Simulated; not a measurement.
# InSnSiNH4 at 2 levels of theory: results, times and hardware

InSnSiNH4 has 8 atoms, and is taken here as neutral and with spin multiplicity 1. A run at the r²SCAN-D4/def2-SVP level (104 basis functions) finished in 2.8 s, on 2 threads of an Arm Neoverse V1.

Neighbour distances: Sn–Si 2.80 Å, Si–N 1.62 Å, N–H 1.01 Å. No bond of normal length joins its 5 pieces, which come within 2.32 Å. Single points, run with an electronic-structure code. Each one ran with 2 threads of an Arm Neoverse V1.
- r²SCAN-D4 (def2-SVP, 104 functions; no search from other starts; core potential): 2.8 s; energy −750.92078 hartree
- HF (STO-3G, 72 functions): 1.6 s; energy −11987.42191 hartree

No cost ratio is given, since the runs differ in settings.

The r²SCAN-D4/def2-SVP run was launched with `dft run input.yaml --threads 2 --pin off --max-ram 4350MiB --events-out events.jsonl --progress --plain --runs-dir runs`.

Times are wall-clock times, each measured once on a shared host, where other jobs can slow it. The times of the program are those of a development build of December 2026. Unless noted, its times include a search for a lower state from other starts. Results belong to these settings; their convergence is not shown here.
